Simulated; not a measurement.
# Timings for HfH2: PBE, PBE0 and more

HfH2 has 3 atoms, and is taken here with a charge of +1 and with spin multiplicity 6, which need not be its ground state. A run at the PBE0/def2-QZVPP level (141 basis functions) needed 2.8 s, on one NVIDIA H100 GPU and 2 threads of an AMD EPYC 7R13 (Zen 3). Every run below took under a minute.

Neighbour distances: Hf–H 1.96 Å. Single points, run with an electronic-structure code. Settings: core potential.

| Method | Basis | Energy (hartree) | Correlation energy (hartree) | Wall time | Hardware | Notes |
| --- | --- | --- | --- | --- | --- | --- |
| PBE | def2-TZVP (52 functions) | −48.60676 | – | 11 s | 1 thread, Arm Neoverse V2 | unrestricted |
| r²SCAN | def2-TZVP (52 functions) | −48.61946 | – | 33 s | 1 thread, Arm Neoverse V2 | unrestricted |
| HF | def2-TZVP (52 functions) | −48.12861 | – | 0.99 s | 1 thread, Arm Neoverse V2 | unrestricted |
| B3LYP | def2-TZVP (52 functions) | −48.60460 | – | 5.5 s | 1 thread, Arm Neoverse V2 | unrestricted |
| PBE0 | def2-TZVP (52 functions) | −48.58347 | – | 4.7 s | 1 thread, Arm Neoverse V2 | unrestricted |
| PBE0 | def2-QZVPP (141 functions) | −48.58760 | – | 2.8 s | 1 × NVIDIA H100 + 2 threads, AMD EPYC 7R13 (Zen 3) | unrestricted |
| ωB97M-V | def2-TZVP (52 functions) | −48.49369 | – | 22 s | 1 thread, Arm Neoverse V2 | unrestricted |
| B2PLYP | def2-TZVP (52 functions) | −48.41139 | – | 6.0 s | 1 thread, Arm Neoverse V2 | 4 frozen orbitals; unrestricted |
| MP2 | def2-TZVP (52 functions) | −48.14426 | −0.01918 | 2.4 s | 1 thread, Arm Neoverse V2 | 4 frozen orbitals; restricted open-shell; also forces |
| RPA@PBE | def2-TZVP (52 functions) | −48.22846 | −0.11149 | 18 s | 1 thread, Arm Neoverse V2 | 4 frozen orbitals; unrestricted |

No ratio to PBE/def2-TZVP is drawn for the higher levels, because of different hardware or settings or searches for a lower state.

The PBE0/def2-QZVPP run was launched with `dft run in.yaml --threads 2 --pin off --events-out ev --progress --plain --max-ram 24576MiB --backend cuda --devices 0, --max-vram 18GiB`.

Each time is the wall time of a single run on a host shared with other jobs, which makes it rough. Other jobs may have used the GPU too. The times of the program are those of a development build of December 2026. Unless noted, its times include a search for a lower state from other starts. The results hold for the settings shown, and need not be converged.
